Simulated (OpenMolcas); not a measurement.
C6H5F: results and run times by method

C6H5F has 12 atoms, and is taken here with a charge of +1 and with spin multiplicity 2. A run at the B3LYP/6-31G* level (108 basis functions) took 2.5 min in OpenMolcas, on 1 thread of an Arm Neoverse V1. Every run below took under five minutes.

Neighbour distances: C–F 1.34 Å, C–C 1.38 to 1.39 Å, C–H 1.08 Å. Single points, run with OpenMolcas 26.06. Settings: 6-31G* (108 functions); unrestricted. Each run used 1 thread of an Arm Neoverse V1.

Method  Energy (hartree)  Wall time
PBE     −330.75239        2.4 min
revPBE  −331.05572        2.5 min
TPSS    −331.20398        3.9 min
r²SCAN  −330.96722        4.1 min
HF      −329.25912        50 s
B3LYP   −331.14745        2.5 min
BHLYP   −330.97183        2.1 min
PBE0    −330.77569        2.1 min

On like hardware and at like settings, r²SCAN took about 1.7 times as long as PBE, and PBE0 about 0.89 times. A ratio under one can come from fewer iterations or a quieter host. ⟨S²⟩ of the unrestricted determinant reaches 0.91, against 0.75 for a pure spin state.

The B3LYP run was launched with:
    pymolcas test.input > test.log

Each time is the wall time of a single run on a shared host, where other jobs can slow it. The results hold for the settings shown, and need not be converged.
